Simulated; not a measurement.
# Timings for Pb2Te4: PBE, MP2 and more

Pb2Te4 has 6 atoms, and is taken here with a charge of +1 and with spin multiplicity 4, which need not be its ground state. A run at the MP2/def2-TZVP level (300 basis functions) needed 65 s, on 4 threads of an Arm Neoverse V2, building on an earlier run. Every run below took under five minutes.

Neighbour distances: Pb–Te 2.99 to 3.16 Å, Te–Te 2.78 to 3.37 Å. Single points, computed with an electronic-structure code. Settings: def2-TZVP (300 functions); unrestricted; no search from other starts; core potential; started from an earlier run. Each run used 4 threads of an Arm Neoverse V2.

| Method | Energy (hartree) | Correlation energy (hartree) | Wall time | Notes |
| --- | --- | --- | --- | --- |
| PBE-D4 | −1457.90930 | – | 17 s |  |
| revPBE-D4 | −1458.21538 | – | 17 s |  |
| r²SCAN-D4 | −1458.44081 | – | 39 s |  |
| HSE06-D4 | −1457.89123 | – | 35 s |  |
| PBE0-D4 | −1457.89656 | – | 64 s |  |
| MP2 | −1454.27003 | −2.60538 | 65 s | 24 frozen orbitals |

No ratio to PBE-D4 is drawn for the higher levels, because of a start from an earlier run.

The MP2 run was launched with `dft run in.yaml --threads 4 --pin off --events-out ev --progress --plain --max-ram 6963MiB`.

Each time is the wall time of a single run on a shared host, where other jobs can slow it. The times of the program are those of a development build of December 2026. The results hold for the settings shown, and need not be converged.
